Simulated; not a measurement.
# The cost of calculations on BeCdTe2

The system is a crystal of composition BeCdTe2. A run at the G₀W₀@PBE level (4 atoms, 4×4×4 k mesh) needed 2.6 min, on one NVIDIA H100 GPU and 2 threads of an AMD EPYC 7R13 (Zen 3). Every run below took under five minutes.

Cell: 4 atoms, space group R3m, edges of 7.598 Å, angles of 32.8°, 28.70 Å³ per atom. Single points, run with an electronic-structure code. Settings: no spin polarisation.

| Method | Basis | k mesh | Gap (eV) | Pressure (GPa) | Largest force (eV/Å) | Wall time | Hardware | Notes |
| --- | --- | --- | --- | --- | --- | --- | --- | --- |
| PBE | PAW, 420 eV | 8×8×8 | 1.39 | 0.7 | 0.116 | 14 s | 2 threads, Arm Neoverse V1 | also forces, stress and bands on a path |
| r²SCAN | PAW, 500 eV | 6×6×6 | 1.90 | 0.0 | 0.001 | 14 s | 2 threads, Arm Neoverse V1 | also forces and stress |
| HSE06 | PAW, 420 eV | 4×4×4 | 2.25 | −0.2 | 0.072 | 1.7 min | 4 threads, Arm Neoverse V1 | also forces, stress and bands on a path |
| G₀W₀@HSE06 | PAW, 420 eV | 4×4×4 | 2.62 | – | – | 2.8 min | 1 × NVIDIA H100 + 2 threads, AMD EPYC 7R13 (Zen 3) | 629 empty bands; screening to 180 eV; contour deformation |
| G₀W₀@PBE | PAW, 420 eV | 4×4×4 | 2.22 | – | – | 2.6 min | 1 × NVIDIA H100 + 2 threads, AMD EPYC 7R13 (Zen 3) | 1221 empty bands; screening to 260 eV; contour deformation |
| G₀W₀@PBE0 | PAW, 420 eV | 4×4×4 | 2.80 | – | – | 2.7 min | 1 × NVIDIA H100 + 2 threads, AMD EPYC 7R13 (Zen 3) | 629 empty bands; screening to 180 eV; contour deformation |

No ratio to PBE is drawn for the higher levels, since the runs differ in hardware or settings. The 2.62 eV of G₀W₀@HSE06 is a quasiparticle gap; its starting point has 2.25 eV.

The HSE06 run was launched with `dft run input.yaml --threads 4 --pin off --max-ram 5529MiB --backend cpu --events-out ev --progress --plain --runs-dir out`.

Each time is the wall time of a single run on a host shared with other jobs, which makes it rough. Other jobs may have used the GPU too. The times of the program are those of a development build of December 2026. Gaps are read on the k mesh, which can miss the band edges. Results belong to these settings; their convergence is not shown here.
